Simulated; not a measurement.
# BeHgTe2 at 6 levels of theory: results, times and hardware

The system is a crystal of composition BeHgTe2. A run at the G₀W₀@PBE level (4 atoms, 4×4×2 k mesh) finished in 25 min, on 2 threads of an Arm Neoverse V1.

Cell: 4 atoms, space group P-4m2, edges of 4.264, 4.264 and 6.275 Å, angles of 90°, 28.52 Å³ per atom. Single points, computed with an electronic-structure code. Settings: no spin polarisation.
- PBE (plane waves to 420 eV with PAW; 6×6×4 mesh; also forces, stress and bands on a path): 6.2 s on 2 threads of an Arm Neoverse V1; gap 0.61 eV, pressure 0.9 GPa, largest force 0.153 eV/Å
- r²SCAN (plane waves to 500 eV with PAW; 6×6×4 mesh; also forces and stress): 12 s on 2 threads of an Arm Neoverse V1; gap 0.80 eV, pressure 0.0 GPa, largest force 0.003 eV/Å
- HSE06 (plane waves to 420 eV with PAW; 4×4×2 mesh; also forces, stress, bands on a path and fields on a grid): 41 s on 4 threads of an Intel Xeon Platinum 8488C (Sapphire Rapids); gap 1.25 eV, pressure −0.4 GPa, largest force 0.005 eV/Å
- G₀W₀@HSE06 (plane waves to 420 eV with PAW; 4×4×2 mesh; 429 empty bands; screening to 140 eV; contour deformation): 11 min on 2 threads of an Arm Neoverse V1; gap 1.47 eV
- G₀W₀@LDA (plane waves to 420 eV with PAW; 4×4×2 mesh; 429 empty bands; screening to 140 eV; contour deformation): 6.6 min on 2 threads of an Arm Neoverse V1; gap 1.00 eV
- G₀W₀@PBE (plane waves to 420 eV with PAW; 4×4×2 mesh; 788 empty bands; screening to 210 eV; contour deformation): 25 min on 2 threads of an Arm Neoverse V1; gap 1.07 eV

No ratio to PBE is drawn for the higher levels, since the runs differ in hardware or settings. The 1.47 eV of G₀W₀@HSE06 is a quasiparticle gap; its starting point has 1.25 eV.

The G₀W₀@PBE run was launched with `dft run input.yaml --threads 2 --pin off --max-ram 3686MiB --backend cpu --events-out ev --progress --plain --runs-dir out`.

Each time is the wall time of a single run on a host shared with other jobs, which makes it rough. The times of the program are those of a development build of December 2026. Gaps are read on the k mesh, which can miss the band edges. Results belong to these settings; their convergence is not shown here.
